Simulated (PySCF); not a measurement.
# C7H9F at 2 levels of theory: results, times and hardware

C7H9F (SMILES C=CC1C(=C)CC1F) has 17 atoms, and is taken here as neutral and with spin multiplicity 1. An NMR calculation at the PBE0/pcSseg-1 level (181 basis functions) took 48 s in PySCF, on 1 thread of an AMD EPYC 7R43 (Zen 3). Every run below took under five minutes.

Neighbour distances: C–F 1.37 Å, C–C 1.31 to 1.55 Å, C–H 1.08 to 1.09 Å. NMR calculations with field gradients, run with PySCF 2.14.0 (with in-house routines). Settings: density fitting. Each one ran with 1 thread of an AMD EPYC 7R43 (Zen 3).

| Method | Basis | Mean C shielding (ppm) | Mean H shielding (ppm) | HOMO–LUMO gap (eV) | Wall time | Notes |
| --- | --- | --- | --- | --- | --- | --- |
| HCTH407 | def2-SVPD (235 functions) | 95.2 | 27.19 | 5.09 | 99 s |  |
| PBE0 | pcSseg-1 (181 functions) | 82.1 | 27.02 | 7.25 | 48 s | also fields on a grid |

No cost ratio is given, since the runs differ in settings.

Each time is the wall time of a single run on a shared host, where other jobs can slow it. Results belong to these settings; their convergence is not shown here.
